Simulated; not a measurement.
GeSiHSBr: results and run times by method

GeSiHSBr (SMILES S=[SiH][Ge][Br]) has 5 atoms, and is taken here as neutral and with spin multiplicity 1. A run at the r²SCAN-D4/def2-SVP level (105 basis functions) finished in 7.8 s, on 1 thread of an AMD EPYC (Zen 3). Every run below took under ten seconds.

Neighbour distances: Ge–Br 2.35 Å, Ge–Si 2.47 Å, Si–S 2.01 Å, Si–H 1.48 Å. Single points, run with an electronic-structure code. Each run used 1 thread of an AMD EPYC (Zen 3).

Method     Basis                     Energy (hartree)  HOMO–LUMO gap (eV)  Wall time  Notes
r²SCAN-D4  def2-SVP (105 functions)  −5338.63172       1.00                7.8 s      no search from other starts
HF         STO-3G (55 functions)     −5275.74504       –                   2.8 s

No ratio is drawn from the two times, since the runs differ in settings.

The r²SCAN-D4/def2-SVP run was launched with:
    dft run input.yaml --threads 1 --pin off --max-ram 2610MiB --events-out events.jsonl --progress --plain --runs-dir runs

Times are wall-clock times, each measured once on a shared host, where other jobs can slow it. The program was a development build of December 2026, and later builds may differ in speed. Unless noted, its times include a search for a lower state from other starts. Results belong to these settings; their convergence is not shown here.
